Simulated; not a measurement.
# TaMo23S48 at 3 levels of theory: results, times and hardware

The system is a supercell of composition TaMo23S48. A run at the HSE06 level (72 atoms, 1×1×1 shifted k mesh) finished in 1.7 min, on one NVIDIA H100 GPU and 4 threads of an AMD EPYC 7R13 (Zen 3), building on an earlier run.

Cell: 72 atoms, edges of 10.816, 10.816 and 12.083 Å, angles of 90°, 90° and 120°, 17.00 Å³ per atom. Single points with forces, computed with an electronic-structure code. Settings: spin-polarised; total moment held. Each run used one NVIDIA H100 GPU and 4 threads of an AMD EPYC 7R13 (Zen 3).

| Method | Basis | k mesh | Gap (eV) | Largest force (eV/Å) | Net moment (μB) | Wall time | Notes |
| --- | --- | --- | --- | --- | --- | --- | --- |
| PBE | PAW (an earlier set), 420 eV | 2×2×2 shifted | none | 0.072 | 1.00 | 64 s | started from an earlier run; also populations, field gradients and analysis of states |
| r²SCAN | PAW (an earlier set), 500 eV | 1×1×1 shifted | 0.09 | 0.231 | 1.00 | 30 s |  |
| HSE06 | PAW (an earlier set), 420 eV | 1×1×1 shifted | – | 0.558 | – | 1.7 min | started from an earlier run; also populations, field gradients and analysis of states |

No ratio to PBE is drawn for r²SCAN or HSE06, since the runs differ in settings. At one k point in this cell, the results of HSE06 may be off.

Each time is the wall time of a single run on a shared host, where other jobs can slow it. Other jobs may have used the GPU too. The program was a development build of December 2026, and later builds may differ in speed. With spin, its times can include a search for a lower state. Gaps lie between the cell's highest filled and lowest empty level on the k mesh. The results hold for the settings shown, and need not be converged.
